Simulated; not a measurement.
# GaSi52 at 3 levels of theory: results, times and hardware

The system is a supercell of composition GaSi52 with a charge of +1 per cell. A run at the HSE06 level (53 atoms, 1×1×1 shifted k mesh) finished in 7.9 s, on one NVIDIA H100 GPU and 4 threads of an AMD EPYC 7R13 (Zen 3), building on an earlier run. Every run below took under ten seconds.

Cell: 53 atoms, edges of 11.603 Å, angles of 60°, 20.84 Å³ per atom. Single points with forces, run with an electronic-structure code. Settings: no spin polarisation. Each run used one NVIDIA H100 GPU and 4 threads of an AMD EPYC 7R13 (Zen 3).
- PBE (plane waves to 420 eV with PAW (an earlier set); 2×2×2 shifted mesh; started from an earlier run; also populations and analysis of states): 3.5 s; gap 0.21 eV, largest force 0.010 eV/Å
- r²SCAN (plane waves to 500 eV with PAW (an earlier set); 2×2×2 shifted mesh): 2.7 s; gap 0.28 eV, largest force 0.131 eV/Å
- HSE06 (plane waves to 420 eV with PAW (an earlier set); 1×1×1 shifted mesh; started from an earlier run; also populations and analysis of states): 7.9 s; largest force 0.447 eV/Å

No ratio to PBE is drawn for r²SCAN or HSE06, since the runs differ in settings. At one k point in this cell, the results of HSE06 may be off.

Times are wall-clock times, each measured once on a host shared with other jobs, which makes it rough. Other jobs may have used the GPU too. The program was a development build of December 2026, and later builds may differ in speed. Gaps lie between the cell's highest filled and lowest empty level on the k mesh. Results belong to these settings; their convergence is not shown here.
